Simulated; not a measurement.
# The cost of calculations on KPNH

KPNH (SMILES N=[P][K]) has 4 atoms, and is taken here as neutral and with spin multiplicity 1. A run at the r²SCAN-D4/def2-SVP level (61 basis functions) took 0.88 s, on 2 threads of an Intel Xeon at 2.7 GHz. Every run below took under ten seconds.

Neighbour distances: K–P 3.08 Å, P–N 1.56 Å, N–H 1.02 Å. Single points, computed with an electronic-structure code. Each one ran with 2 threads of an Intel Xeon at 2.7 GHz.

| Method | Basis | Energy (hartree) | Wall time | Notes |
| --- | --- | --- | --- | --- |
| r²SCAN-D4 | def2-SVP (61 functions) | −996.25241 | 0.88 s | no search from other starts |
| HF | STO-3G (28 functions) | −984.22535 | 0.14 s |  |

No cost ratio is given, since the runs differ in settings.

The r²SCAN-D4/def2-SVP run was launched with `dft run input.yaml --threads 2 --pin off --max-ram 4350MiB --events-out events.jsonl --progress --plain --runs-dir runs`.

Times are wall-clock times, each measured once on a host shared with other jobs, which makes it rough. The program was a development build of December 2026, and later builds may differ in speed. Unless noted, its times include a search for a lower state from other starts. Results belong to these settings; their convergence is not shown here.
